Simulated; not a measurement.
# CHAlFSi at 3 levels of theory: results, times and hardware

CHAlFSi (SMILES [F][Al+][C]#[SiH]) has 5 atoms, and is taken here with a charge of +1 and with spin multiplicity 1. A run at the CCSD(T)/def2-TZVPP level (160 basis functions) finished in 35 s, on 1 thread of an AMD EPYC (Zen 3).

Neighbour distances: Al–F 1.62 Å, Si–C 1.61 Å, Al–C 1.78 Å, Si–H 1.47 Å. Single points, computed with an electronic-structure code. Each run used 1 thread of an AMD EPYC (Zen 3).

| Method | Basis | Energy (hartree) | Correlation energy (hartree) | HOMO–LUMO gap (eV) | Wall time | Notes |
| --- | --- | --- | --- | --- | --- | --- |
| PBE0 | def2-TZVPD (172 functions) | −669.82417 | – | 5.08 | 14 s | also forces |
| CCSD(T) | def2-TZVPP (160 functions) | −669.09560 | −0.60140 | – | 35 s | 12 frozen orbitals |

No ratio is drawn from the two times, since the runs differ in settings.

Another geometry was used too. Neighbour distances: Al–F 1.63 Å, Si–C 1.74 Å, Al–C 1.90 Å, Si–H 1.46 Å. Single point, run with an electronic-structure code. Settings: def2-SVP (69 functions); no search from other starts. r²SCAN-D4 took 3.6 s on 1 thread of an AMD EPYC (Zen 3). Result: energy −669.72382 hartree, HOMO–LUMO gap 3.30 eV.

The CCSD(T)/def2-TZVPP run was launched with `dft run input.yaml --threads 1 --pin off --max-ram 2610MiB --events-out events.jsonl --progress --plain --runs-dir runs`.

Each time is the wall time of a single run on a shared host, where other jobs can slow it. The times of the program are those of a development build of December 2026. Unless noted, its times include a search for a lower state from other starts. Results belong to these settings; their convergence is not shown here.
